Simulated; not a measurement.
# How long does HSE06 take for In31AsO48?

The system is a supercell of composition In31AsO48. A run at the HSE06 level (80 atoms, 1×1×1 k mesh) took 2.4 min, on 8 threads of an AMD EPYC 7R43 (Zen 3), building on an earlier run.

Cell: 80 atoms, edges of 10.289 Å, angles of 90°, 13.61 Å³ per atom. Single points with forces, run with an electronic-structure code. Settings: no spin polarisation. Each one ran with 8 threads of an AMD EPYC 7R43 (Zen 3).

| Method | Basis | k mesh | Gap (eV) | Largest force (eV/Å) | Wall time | Notes |
| --- | --- | --- | --- | --- | --- | --- |
| PBE | PAW (an earlier set), 420 eV | 2×2×2 shifted | 1.06 | 0.366 | 91 s | started from an earlier run; also populations and analysis of states |
| r²SCAN | PAW (an earlier set), 500 eV | 1×1×1 | 2.16 | 0.219 | 18 s |  |
| HSE06 | PAW (an earlier set), 420 eV | 1×1×1 | 2.43 | 0.415 | 2.4 min | started from an earlier run; also populations and analysis of states |

No ratio to PBE is drawn for r²SCAN or HSE06, since the runs differ in settings. At one k point in this cell, the results of HSE06 may be off.

The HSE06 run was launched with `dft run input.yaml --threads 8 --pin off --max-ram 19783MiB --backend cpu --events-out ev --progress --plain --runs-dir out`.

Times are wall-clock times, each measured once on a shared host, where other jobs can slow it. The times of the program are those of a development build of December 2026. Gaps lie between the cell's highest filled and lowest empty level on the k mesh. The results hold for the settings shown, and need not be converged.
